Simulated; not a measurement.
# Timings for C5H8OSi: r²SCAN, CCSD(T) and more

C5H8OSi (SMILES Cc1coc([SiH3])c1) has 15 atoms, and is taken here as neutral and with spin multiplicity 1. A run at the CCSD(T)/def2-SVP level (142 basis functions) needed 15 s, on 2 threads of an Intel Xeon 6975P-C (Granite Rapids).

Neighbour distances include: Si–C 1.86 Å, C–O 1.35 to 1.37 Å, C–C 1.37 to 1.49 Å, Si–H 1.49 Å. Single points, run with an electronic-structure code. Hardware for each run: 2 threads of an Intel Xeon 6975P-C (Granite Rapids).

| Method | Basis | Energy (hartree) | Correlation energy (hartree) | Wall time | Notes |
| --- | --- | --- | --- | --- | --- |
| MP2 | def2-TZVPP (340 functions) | −559.04143 | −1.16582 | 11 s | 11 frozen orbitals |
| CCSD(T) | def2-SVP (142 functions) | −558.51661 | −1.04477 | 15 s | 11 frozen orbitals |

No ratio is drawn from the two times, since the runs differ in settings.

Another geometry was used too. Neighbour distances include: Si–C 1.87 Å, C–O 1.34 to 1.36 Å, C–C 1.36 to 1.49 Å, Si–H 1.46 to 1.47 Å. Single point, computed with an electronic-structure code. Settings: def2-SVP (142 functions); no search from other starts. r²SCAN-D4 took 1.6 s on 2 threads of an Intel Xeon 6975P-C (Granite Rapids). Result: energy −559.56564 hartree, HOMO–LUMO gap 4.89 eV.

The CCSD(T)/def2-SVP run was launched with `dft run input.yaml --threads 2 --pin off --max-ram 5220MiB --events-out events.jsonl --progress --plain --runs-dir runs`.

Times are wall-clock times, each measured once on a shared host, where other jobs can slow it. The times of the program are those of a development build of December 2026. Unless noted, its times include a search for a lower state from other starts. Results belong to these settings; their convergence is not shown here.
